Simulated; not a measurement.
# What PBE and r²SCAN cost for Ca2Sn2N

The system is a crystal of composition Ca2Sn2N. A run at the r²SCAN level (5 atoms, 12×12×4 k mesh) finished in 36 s, on 1 thread of an Intel Xeon Platinum 8259CL (Cascade Lake). Every run below took under five minutes.

Cell: 5 atoms, space group P-3m1, edges of 3.666, 3.666 and 10.225 Å, angles of 90°, 90° and 120°, 23.80 Å³ per atom. Single points with forces and stress, computed with an electronic-structure code. Settings: a 12×12×4 k mesh; no spin polarisation. Each one ran with 1 thread of an Intel Xeon Platinum 8259CL (Cascade Lake).
- PBE (plane waves to 420 eV with PAW; also bands on a path, DOS, Bader charges, populations and fields on a grid): 1.7 min; no gap, pressure 0.0 GPa, largest force 0.009 eV/Å
- r²SCAN (plane waves to 500 eV with PAW): 36 s; no gap, pressure −1.1 GPa, largest force 0.285 eV/Å

No cost ratio is given, since the runs differ in settings.

The r²SCAN run was launched with `dft run input.yaml --threads 1 --pin off --max-ram 2560MiB --backend cpu --events-out ev --progress --plain --runs-dir out`.

Each time is the wall time of a single run on a host shared with other jobs, which makes it rough. The times of the program are those of a development build of December 2026. Results belong to these settings; their convergence is not shown here.
